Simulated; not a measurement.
# How long does r²SCAN take for BSi2H4F?

BSi2H4F (SMILES [BH3-][Si+]=[SiH]F) has 8 atoms, and is taken here as neutral and with spin multiplicity 1. A run at the r²SCAN-D4/def2-SVP level (84 basis functions) finished in 1.1 s, on 2 threads of an Arm Neoverse V2.

Neighbour distances include: Si–Si 2.23 Å, Si–F 1.64 Å, B–Si 2.01 Å, Si–H 1.48 Å. Single points, computed with an electronic-structure code. Hardware for each run: 2 threads of an Arm Neoverse V2.
- r²SCAN-D4 (def2-SVP, 84 functions; no search from other starts): 1.1 s; energy −705.58958 hartree
- HF (STO-3G, 32 functions): 0.10 s; energy −695.78718 hartree

No ratio is drawn from the two times, since the runs differ in settings.

The r²SCAN-D4/def2-SVP run was launched with `dft run input.yaml --threads 2 --pin off --max-ram 4350MiB --events-out events.jsonl --progress --plain --runs-dir runs`.

Times are wall-clock times, each measured once on a shared host, where other jobs can slow it. The program was a development build of December 2026, and later builds may differ in speed. Unless noted, its times include a search for a lower state from other starts. The results hold for the settings shown, and need not be converged.
